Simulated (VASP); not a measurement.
# Timings for HfB12: PBE and r²SCAN

The system is a crystal of composition HfB12. A run at the r²SCAN level (13 atoms, 8×8×8 k mesh) finished in 12 min in VASP, with 1 MPI rank on an Intel Xeon Platinum 8375C (Ice Lake).

Cell: 13 atoms, space group Fm-3m, edges of 5.211 Å, angles of 60°, 7.70 Å³ per atom. Single points with forces and stress, computed with VASP 6.6.1. Settings: plane waves to 520 eV with PAW (B, Hf_pv); an 8×8×8 k mesh; no spin polarisation. Each run used 1 MPI rank on an Intel Xeon Platinum 8375C (Ice Lake).
- PBE: 3.3 min; no gap, pressure 1.1 GPa, largest force 0.016 eV/Å
- r²SCAN (also field gradients): 12 min; no gap, pressure −0.1 GPa, largest force 0.019 eV/Å

No ratio is drawn from the two times, since the runs differ in settings. The time of r²SCAN includes a first step with PBE, which took 2.6 min.

Each step of the r²SCAN run was launched with `mpirun -np 1 vasp_std > vasp.out`.

Times are wall-clock times, each measured once on a host shared with other jobs, which makes it rough. The results hold for the settings shown, and need not be converged.
